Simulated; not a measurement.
C3H16N4OTi: results and run times by method

C3H16N4OTi has 25 atoms, and is taken here as neutral and with spin multiplicity 1. A run at the CCSD(T)/def2-TZVPP level took 2.1 min, on one NVIDIA H100 GPU and 4 threads of an AMD EPYC 7R13 (Zen 3). Every run below took under five minutes.

Neighbour distances include: Ti–O 2.22 Å, Ti–N 1.87 to 2.11 Å, C–O 1.39 Å, C–N 1.44 Å. The geometry comes from a search for a transition state. Single points, computed with an electronic-structure code. Settings: def2-TZVPP. Each one ran with one NVIDIA H100 GPU and 4 threads of an AMD EPYC 7R13 (Zen 3).

Method     Energy (hartree)  Dipole (D)  Wall time  Notes
PBE-D4     −1267.22734       1.00        5.7 s      also forces
r²SCAN-D4  −1267.68404       1.01        4.8 s      also forces
B3LYP-D4   −1267.99806       1.01        4.3 s      also forces
PBE0-D4    −1267.25415       1.01        4.8 s      also forces
ωB97M-V    −1267.67083       0.98        9.7 s      also forces
PBE-QIDH   −1267.06608       –           6.1 s
MP2        −1266.33610       –           3.8 s
CCSD(T)    −1266.49294       –           2.1 min

No ratio to PBE-D4 is drawn for the higher levels, because of different settings or a GPU on a shared host.

Each time is the wall time of a single run on a host shared with other jobs, which makes it rough. Other jobs may have used the GPU too. The program was a development build of December 2026, and later builds may differ in speed. Unless noted, its times include a search for a lower state from other starts. The results hold for the settings shown, and need not be converged.
